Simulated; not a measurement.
# Timings for C2H6BO: PBE, CCSD(T) and more

C2H6BO has 10 atoms, and is taken here with a charge of +1 and with spin multiplicity 1. A run at the CCSD(T)/def2-TZVPP level (208 basis functions) took 51 s, on 2 threads of an AMD EPYC 7B13 (Zen 3). Every run below took under a minute.

Neighbour distances include: C–C 1.22 Å, B–C 1.52 Å, O–H 0.97 to 1.09 Å, C–H 1.07 Å. No bond of normal length joins C2H3B and H3O, which come within 1.71 Å. Single points, run with an electronic-structure code. Settings: def2-TZVPP (208 functions). Hardware for each run: 2 threads of an AMD EPYC 7B13 (Zen 3).
- PBE-D4: 1.5 s; energy −179.35809 hartree
- r²SCAN-D4: 3.0 s; energy −179.48233 hartree
- B3LYP-D4: 2.1 s; energy −179.60933 hartree
- PBE0-D4: 2.0 s; energy −179.37154 hartree, HOMO–LUMO gap 6.61 eV
- ωB97M-V: 5.5 s; energy −179.50586 hartree
- CCSD(T) (4 frozen orbitals): 51 s; energy −179.21623 hartree, correlation energy −0.72087 hartree

With matching settings and hardware, r²SCAN-D4 took about 2.0 times as long as PBE-D4, ωB97M-V about 3.7 times and CCSD(T) about 34 times.

The CCSD(T) run was launched with `dft run in.yaml --threads 2 --pin off --events-out ev --progress --plain --max-ram 4352MiB`.

Times are wall-clock times, each measured once on a shared host, where other jobs can slow it. The times of the program are those of a development build of December 2026. Unless noted, its times include a search for a lower state from other starts. Results belong to these settings; their convergence is not shown here.
